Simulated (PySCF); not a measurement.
# CaH4O2: results and run times by method

CaH4O2 has 7 atoms, and is taken here with a charge of +2 and with spin multiplicity 1. An NMR calculation at the PBE0/pcSseg-2 level (178 basis functions) needed 9.5 s in PySCF, on 1 thread of an Arm Neoverse V2. Every run below took under ten seconds.

Neighbour distances: Ca–O 2.27 Å, O–H 0.97 Å. TDDFT calculation with polarisability, run with PySCF 2.14.0 (with in-house routines). Settings: def2-SVPD (105 functions); density fitting. CAM-B3LYP (6 singlets and 2 triplets) took 4.5 s on 1 thread of an Arm Neoverse V2. Result: lowest singlet excitation 7.85 eV, HOMO–LUMO gap 11.24 eV.

The geometry is the same as above. NMR calculation with field gradients, computed with PySCF 2.14.0 (with in-house routines). Settings: pcSseg-2 (178 functions); density fitting. PBE0 took 9.5 s on 1 thread of an Arm Neoverse V2. Result: mean H shielding 26.38 ppm, HOMO–LUMO gap 8.86 eV.

Times are wall-clock times, each measured once on a shared host, where other jobs can slow it. The results hold for the settings shown, and need not be converged.
